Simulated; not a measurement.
# Timings for C6H9N: HF and r²SCAN

C6H9N (SMILES C=CN=C1CCC1) has 16 atoms, and is taken here as neutral and with spin multiplicity 1. A run at the r²SCAN-D4/def2-SVP level (143 basis functions) took 2.0 s, on 2 threads of an Intel Xeon Platinum 8488C (Sapphire Rapids). Every run below took under ten seconds.

Neighbour distances: C–N 1.26 to 1.38 Å, C–C 1.33 to 1.54 Å, C–H 1.08 to 1.09 Å. Single points, computed with an electronic-structure code. Each one ran with 2 threads of an Intel Xeon Platinum 8488C (Sapphire Rapids).

| Method | Basis | Energy (hartree) | Wall time | Notes |
| --- | --- | --- | --- | --- |
| r²SCAN-D4 | def2-SVP (143 functions) | −288.35129 | 2.0 s | no search from other starts |
| HF | STO-3G (44 functions) | −283.32770 | 0.38 s |  |

No ratio is drawn from the two times, since the runs differ in settings.

The r²SCAN-D4/def2-SVP run was launched with `dft run input.yaml --threads 2 --pin off --max-ram 5220MiB --events-out events.jsonl --progress --plain --runs-dir runs`.

Each time is the wall time of a single run on a shared host, where other jobs can slow it. The program was a development build of December 2026, and later builds may differ in speed. Unless noted, its times include a search for a lower state from other starts. Results belong to these settings; their convergence is not shown here.
